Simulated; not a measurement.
# How long does RPA@HF take for C10H20?

C10H20 (SMILES CCCCC1CCCCC1) has 30 atoms, and is taken here as neutral and with spin multiplicity 3, which need not be its ground state. A run at the RPA@HF/6-31G level (130 basis functions) took 38 s, on 4 threads of an AMD EPYC 7R13 (Zen 3). Every run below took under a minute.

Neighbour distances: C–C 1.52 to 1.53 Å, C–H 1.09 to 1.10 Å. Single point, run with an electronic-structure code. Settings: 6-31G (130 functions); unrestricted. RPA@HF (10 frozen orbitals) took 38 s on 4 threads of an AMD EPYC 7R13 (Zen 3). Result: energy −390.86160 hartree, correlation energy −1.05888 hartree.

Another geometry was used too. Neighbour distances: C–C 1.46 to 1.47 Å, C–H 1.05 Å. The geometry need not be a minimum. Single point with forces, run with an electronic-structure code. Settings: def2-mTZVPP (290 functions); unrestricted. BLYP took 14 s on one NVIDIA H100 GPU and 4 threads of an AMD EPYC 7R13 (Zen 3). Result: energy −392.58959 hartree, dipole 0.37 D.

The RPA@HF/6-31G run was launched with `dft run in.yaml --threads 4 --pin off --events-out ev --progress --plain --max-ram 46080MiB --backend cpu`.

Times are wall-clock times, each measured once on a shared host, where other jobs can slow it. Other jobs may have used the GPU too. The program was a development build of December 2026, and later builds may differ in speed. Unless noted, its times include a search for a lower state from other starts. The results hold for the settings shown, and need not be converged.
